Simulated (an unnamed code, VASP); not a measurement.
# NaTiS2 at 4 levels of theory: results, times and hardware

The system is a crystal of composition NaTiS2. A run at the PBE0 level (4 atoms, 5×5×5 k mesh) took 52 min in VASP, with 4 MPI ranks on an Intel Xeon Platinum 8559C (Emerald Rapids).

Cell: 4 atoms, space group R-3m, edges of 7.146 Å, angles of 28.1°, 17.87 Å³ per atom. Single points with forces and stress, computed with VASP 6.6.1. Settings: no spin polarisation.

| Method | Basis | k mesh | Gap (eV) | Pressure (GPa) | Largest force (eV/Å) | Wall time | Hardware | Notes |
| --- | --- | --- | --- | --- | --- | --- | --- | --- |
| LDA | PAW (Na_sv_GW, S_GW, Ti_sv_GW), 550 eV | 9×9×9 | none | 5.3 | 2.837 | 12 min | 1 MPI rank, Intel Xeon Platinum 8488C (Sapphire Rapids) |  |
| PBE | PAW (Na_pv, S, Ti_pv), 520 eV | 9×9×9 | none | 11.9 | 3.342 | 10 min | 1 MPI rank, Intel Xeon Platinum 8259CL (Cascade Lake) |  |
| PBE0 | PAW (Na_pv, S, Ti_sv), 400 eV | 5×5×5 | none | 9.5 | 3.164 | 52 min | 4 MPI ranks, Intel Xeon Platinum 8559C (Emerald Rapids) | also fields on a grid |

No ratio to PBE is drawn for PBE0, since the runs differ in hardware and settings. The forces show that the atoms are well away from equilibrium. The time of PBE0 includes a first step with PBE, which took 16 s.

Another cell: 4 atoms, space group R-3m, edges of 3.512, 3.512 and 7.234 Å, angles of 76°, 90° and 60°, 18.54 Å³ per atom. Single point with forces, stress, bands on a path, DOS, Bader charges, populations and fields on a grid, computed with the unnamed code. Settings: plane waves to 500 eV with PAW; a 10×10×10 k mesh; no spin polarisation; started from an earlier run. r²SCAN result: no gap, pressure 7.5 GPa, largest force 2.912 eV/Å.

The forces show that the atoms are well away from equilibrium.

Each step of the PBE0 run was launched with `mpirun -np 4 vasp_std > vasp.out`.

Each time is the wall time of a single run on a shared host, where other jobs can slow it. The unnamed code was a development build of December 2026. The results hold for the settings shown, and need not be converged.
